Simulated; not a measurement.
# How long does r²SCAN take for Ga2H3OCl?

Ga2H3OCl has 7 atoms, and is taken here as neutral and with spin multiplicity 1. A run at the r²SCAN-D4/def2-SVP level (111 basis functions) needed 1.1 s, on 2 threads of an Intel Xeon 6975P-C (Granite Rapids).

Neighbour distances: Ga–Cl 2.21 to 2.34 Å, Ga–O 1.72 Å, Ga–H 1.55 Å, O–H 0.95 Å. Single points, run with an electronic-structure code. Each one ran with 2 threads of an Intel Xeon 6975P-C (Granite Rapids).
- r²SCAN-D4 (def2-SVP, 111 functions; no search from other starts): 1.1 s; energy −4386.20951 hartree, HOMO–LUMO gap 2.44 eV
- HF (STO-3G, 53 functions): 1.0 s; energy −4331.91782 hartree

No cost ratio is given, since the runs differ in settings.

The r²SCAN-D4/def2-SVP run was launched with `dft run input.yaml --threads 2 --pin off --max-ram 4350MiB --events-out events.jsonl --progress --plain --runs-dir runs`.

Each time is the wall time of a single run on a shared host, where other jobs can slow it. The times of the program are those of a development build of December 2026. Unless noted, its times include a search for a lower state from other starts. The results hold for the settings shown, and need not be converged.
